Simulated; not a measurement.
# CH4BNSSi: results and run times by method

CH4BNSSi (SMILES B[SiH2]SC#N) has 9 atoms, and is taken here as neutral and with spin multiplicity 1. A geometry optimisation at the PBE0-D4/STO-3G level (37 basis functions) took 1.7 min, on 1 thread of an Arm Neoverse V2.

Neighbour distances at the start include: Si–S 2.15 Å, C–S 1.81 Å, B–Si 1.87 Å, C–N 1.12 Å. Geometry optimisations, run with an electronic-structure code.
- PBE-D4 (def2-SVP, 98 functions): 61 s on 2 threads of an Arm Neoverse V1; energy −806.98024 hartree, dipole 3.27 D
- PBE0-D4 (STO-3G, 37 functions; unrestricted): 1.7 min on 1 thread of an Arm Neoverse V2; energy −798.12234 hartree, dipole 3.88 D

No ratio is drawn from the two times, since the runs differ in hardware and settings.

The PBE0-D4/STO-3G run was launched with `dft run input.yaml --threads 1 --pin off --max-ram 2048MiB --backend cpu --events-out ev --progress --plain --runs-dir out`.

Times are wall-clock times, each measured once on a host shared with other jobs, which makes it rough. The times of the program are those of a development build of December 2026. Unless noted, its times include a search for a lower state from other starts. The results hold for the settings shown, and need not be converged.
